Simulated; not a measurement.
# C2H8SSeSi: results and run times by method

C2H8SSeSi (SMILES CC[Se][SiH2]S) has 13 atoms, and is taken here as neutral and with spin multiplicity 1. A run at the CCSD(T)/def2-SVP level (136 basis functions) finished in 21 s, on 4 threads of an Arm Neoverse V1. Every run below took under a minute.

Neighbour distances include: Si–Se 2.28 Å, C–Se 1.99 Å, Si–S 2.16 Å, C–C 1.52 Å. Single points, computed with an electronic-structure code. Each run used 4 threads of an Arm Neoverse V1.

| Method | Basis | Energy (hartree) | Correlation energy (hartree) | Wall time | Notes |
| --- | --- | --- | --- | --- | --- |
| MP2 | def2-TZVPP (306 functions) | −3167.74354 | −0.93309 | 11 s | 21 frozen orbitals |
| CCSD(T) | def2-SVP (136 functions) | −3167.02863 | −0.84528 | 21 s | 21 frozen orbitals |

No ratio is drawn from the two times, since the runs differ in settings.

Another geometry was used too. Neighbour distances include: Si–Se 2.28 Å, C–Se 1.99 Å, Si–S 2.15 Å, C–C 1.51 Å. Single point, run with an electronic-structure code. Settings: def2-SVP (136 functions); no search from other starts. r²SCAN-D4 took 2.1 s on 4 threads of an Arm Neoverse V1. Result: energy −3169.64246 hartree.

The CCSD(T)/def2-SVP run was launched with `dft run input.yaml --threads 4 --pin off --max-ram 7830MiB --events-out events.jsonl --progress --plain --runs-dir runs`.

Each time is the wall time of a single run on a host shared with other jobs, which makes it rough. The program was a development build of December 2026, and later builds may differ in speed. Unless noted, its times include a search for a lower state from other starts. The results hold for the settings shown, and need not be converged.
